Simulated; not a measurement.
# The cost of calculations on InSnSi2H3

InSnSi2H3 has 7 atoms, and is taken here with a charge of +1 and with spin multiplicity 2. A run at the CCSD(T)/def2-SVP level (103 basis functions) took 54 s, on 2 threads of an Intel Xeon Platinum 8259CL (Cascade Lake). Every run below took under five minutes.

Neighbour distances include: In–Sn 3.24 Å, Sn–Si 2.59 Å, In–Si 3.14 Å, Si–Si 2.27 Å. Single points, run with an electronic-structure code. Settings: unrestricted; core potential. Each one ran with 2 threads of an Intel Xeon Platinum 8259CL (Cascade Lake).

| Method | Basis | Energy (hartree) | Correlation energy (hartree) | Wall time | Notes |
| --- | --- | --- | --- | --- | --- |
| MP2 | def2-TZVPP (226 functions) | −982.70163 | −0.76310 | 1.8 min | 18 frozen orbitals |
| CCSD(T) | def2-SVP (103 functions) | −982.12170 | −0.39766 | 54 s | 18 frozen orbitals |

No cost ratio is given, since the runs differ in settings. ⟨S²⟩ of the unrestricted determinant reaches 1.45, against 0.75 for a pure spin state. The T1 diagnostic reaches 0.047, so coupled cluster is less dependable here than usual.

The CCSD(T)/def2-SVP run was launched with `dft run input.yaml --threads 2 --pin off --max-ram 4350MiB --events-out events.jsonl --progress --plain --runs-dir runs`.

Times are wall-clock times, each measured once on a host shared with other jobs, which makes it rough. The program was a development build of December 2026, and later builds may differ in speed. Unless noted, its times include a search for a lower state from other starts. The results hold for the settings shown, and need not be converged.
